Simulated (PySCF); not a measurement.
# C4H5BClO2S at 2 levels of theory: results, times and hardware

C4H5BClO2S (SMILES O[BH-](O)c1ccc(Cl)s1) has 14 atoms, and is taken here with a charge of −1 and with spin multiplicity 1. An NMR calculation at the PBE0/pcSseg-1 level (192 basis functions) took 20 s in PySCF, on 1 thread of an Intel Xeon 6975P-C (Granite Rapids). Every run below took under a minute.

Neighbour distances include: C–Cl 1.74 Å, C–S 1.73 Å, B–O 1.48 Å, C–C 1.37 to 1.43 Å. NMR calculation, run with PySCF 2.14.0 (with in-house routines). Settings: pcSseg-1 (192 functions); density fitting. PBE0 took 20 s on 1 thread of an Intel Xeon 6975P-C (Granite Rapids). Result: mean C shielding 40.9 ppm, mean H shielding 28.33 ppm, HOMO–LUMO gap 5.73 eV.

The geometry is the same as above. Single point, run with PySCF 2.14.0 (with in-house routines). Settings: ma-def2-SVP (195 functions); density fitting; continuum solvent, dichloromethane. ωB97X-D3(BJ) took 11 s on 1 thread of an Intel Xeon 6975P-C (Granite Rapids). Result: energy −1188.97634 hartree, HOMO–LUMO gap 9.66 eV.

Each time is the wall time of a single run on a shared host, where other jobs can slow it. Results belong to these settings; their convergence is not shown here.
